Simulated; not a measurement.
# The cost of calculations on C2H9BSi2

C2H9BSi2 (SMILES C=CB[SiH2][SiH3]) has 14 atoms, and is taken here as neutral and with spin multiplicity 1. A run at the CCSD(T)/def2-TZVPP level (303 basis functions) needed 16 min, on 4 threads of an Arm Neoverse V1.

Neighbour distances include: Si–Si 2.35 Å, B–Si 2.00 Å, C–C 1.34 Å, B–C 1.53 Å. Single points, computed with an electronic-structure code. Each run used 4 threads of an Arm Neoverse V1.

| Method | Basis | Energy (hartree) | Correlation energy (hartree) | HOMO–LUMO gap (eV) | Dipole (D) | Wall time | Notes |
| --- | --- | --- | --- | --- | --- | --- | --- |
| PBE-D4 | def2-TZVPP (303 functions) | −685.00677 | – | 3.12 | 1.79 | 3.7 s | also forces |
| r²SCAN-D4 | def2-TZVPP (303 functions) | −685.33948 | – | 3.55 | 1.81 | 7.0 s | also forces |
| B3LYP-D4 | def2-TZVPP (303 functions) | −685.53966 | – | 4.76 | 1.84 | 7.5 s | also forces |
| PBE0-D4 | def2-TZVPP (303 functions) | −685.08617 | – | 5.12 | – | 4.4 s |  |
| ωB97X-V | def2-TZVPP (303 functions) | −685.34205 | – | 9.48 | – | 12 s |  |
| B2PLYP | def2-TZVPP (303 functions) | −685.11158 | – | – | – | 9.0 s | 13 frozen orbitals |
| MP2 | def2-QZVPP (581 functions) | −684.27800 | −0.71784 | – | – | 47 s | 13 frozen orbitals |
| CCSD(T) | def2-TZVPP (303 functions) | −684.31629 | −0.77847 | – | – | 16 min | 13 frozen orbitals |

With matching settings and hardware, r²SCAN-D4/def2-TZVPP took about 1.9 times as long as PBE-D4/def2-TZVPP, and B3LYP-D4/def2-TZVPP about 2.1 times. No ratio to PBE-D4/def2-TZVPP is drawn for the other higher levels, since the runs differ in settings.

The CCSD(T)/def2-TZVPP run was launched with `dft run in.yaml --threads 4 --pin off --events-out ev --progress --plain --max-ram 10444MiB`.

Times are wall-clock times, each measured once on a shared host, where other jobs can slow it. The program was a development build of December 2026, and later builds may differ in speed. Unless noted, its times include a search for a lower state from other starts. The results hold for the settings shown, and need not be converged.
